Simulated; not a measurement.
# How long does HSE06 take for RuP3?

The system is a periodic cell of composition RuP3. A run at the HSE06 level (16 atoms, 4×4×2 k mesh) finished in 2.0 min, on one NVIDIA H100 GPU and 2 threads of an AMD EPYC 7R13 (Zen 3).

Cell: 16 atoms, space group P-1, edges of 5.895, 5.952 and 8.117 Å, angles of 68.7°, 70.3° and 72.8°, 15.30 Å³ per atom. Single points with forces, stress and bands on a path, computed with an electronic-structure code. Settings: no spin polarisation. Each run used one NVIDIA H100 GPU and 2 threads of an AMD EPYC 7R13 (Zen 3).

| Method | Basis | k mesh | Gap (eV) | Pressure (GPa) | Largest force (eV/Å) | Wall time | Notes |
| --- | --- | --- | --- | --- | --- | --- | --- |
| PBE | PAW, 420 eV | 6×6×4 | 0.98 | 1.9 | 0.205 | 21 s | also fields on a grid |
| r²SCAN | PAW, 500 eV | 6×6×4 | 1.18 | 0.0 | 0.007 | 21 s |  |
| HSE06 | PAW, 420 eV | 4×4×2 | 2.04 | −3.1 | 0.106 | 2.0 min | also fields on a grid |
| PBE0 | PAW, 420 eV | 4×4×2 | 2.71 | −3.2 | 0.130 | 2.7 min |  |

No ratio to PBE is drawn for r²SCAN, HSE06 or PBE0, since the runs differ in settings.

Starting cell: 16 atoms, space group P-1, edges of 5.920, 5.974 and 8.143 Å, angles of 68.7°, 70.3° and 72.6°, 15.46 Å³ per atom. Relaxation of cell and atoms, computed with an electronic-structure code. Settings: plane waves to 500 eV with PAW; a 4×4×4 k mesh; no spin polarisation. r²SCAN took 34 s on one NVIDIA H100 GPU and 2 threads of an AMD EPYC 7R13 (Zen 3). Result: relaxed volume 15.30 Å³/atom, gap 1.29 eV.

Each time is the wall time of a single run on a shared host, where other jobs can slow it. Other jobs may have used the GPU too. The program was a development build of December 2026, and later builds may differ in speed. Gaps are read on the k mesh, which can miss the band edges. The results hold for the settings shown, and need not be converged.
